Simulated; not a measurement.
# Timings for Al4N4: PBE, CCSD(T) and more

Al4N4 has 8 atoms, and is taken here with a charge of −1 and with spin multiplicity 2. A run at the CCSD(T)/def2-SVPD level (176 basis functions) took 2.2 min, on 4 threads of an Arm Neoverse V2, building on an earlier run. Every run below took under five minutes.

Neighbour distances: Al–Al 2.81 Å, Al–N 1.75 Å. Single points, computed with an electronic-structure code. Settings: unrestricted; no search from other starts. Each one ran with 4 threads of an Arm Neoverse V2.

| Method | Basis | Energy (hartree) | Correlation energy (hartree) | Wall time | Notes |
| --- | --- | --- | --- | --- | --- |
| BLYP-D4 | def2-TZVPD (320 functions) | −1189.01274 | – | 10 s | started from an earlier run |
| PBE-D4 | def2-TZVPD (320 functions) | −1188.23324 | – | 9.5 s | started from an earlier run; also forces |
| r²SCAN-D4 | def2-TZVPD (320 functions) | −1188.78442 | – | 21 s | started from an earlier run |
| HF | 6-31G (88 functions) | −1185.22075 | – | 1.0 s |  |
| B3LYP-D4 | 6-31G (88 functions) | −1188.69660 | – | 2.3 s |  |
| PBE0-D4 | def2-TZVPD (320 functions) | −1188.28158 | – | 23 s | started from an earlier run |
| PBE-QIDH | def2-TZVPD (320 functions) | −1187.88570 | – | 30 s | 24 frozen orbitals; started from an earlier run |
| MP2 | def2-TZVPD (320 functions) | −1186.78876 | −1.15675 | 18 s | 24 frozen orbitals; started from an earlier run |
| RPA@PBE | def2-TZVPD (320 functions) | −1187.26797 | −1.74662 | 18 s | 24 frozen orbitals; started from an earlier run |
| CCSD(T) | def2-SVPD (176 functions) | −1186.08516 | −1.04012 | 2.2 min | 24 frozen orbitals; started from an earlier run |

On like hardware and at like settings, B3LYP-D4/6-31G took about 2.3 times as long as HF/6-31G. No ratio to HF/6-31G is drawn for the other higher levels, since the runs differ in settings.

The CCSD(T)/def2-SVPD run was launched with `dft run in.yaml --threads 4 --pin off --events-out ev --progress --plain --max-ram 4787MiB`.

Each time is the wall time of a single run on a host shared with other jobs, which makes it rough. The times of the program are those of a development build of December 2026. Results belong to these settings; their convergence is not shown here.
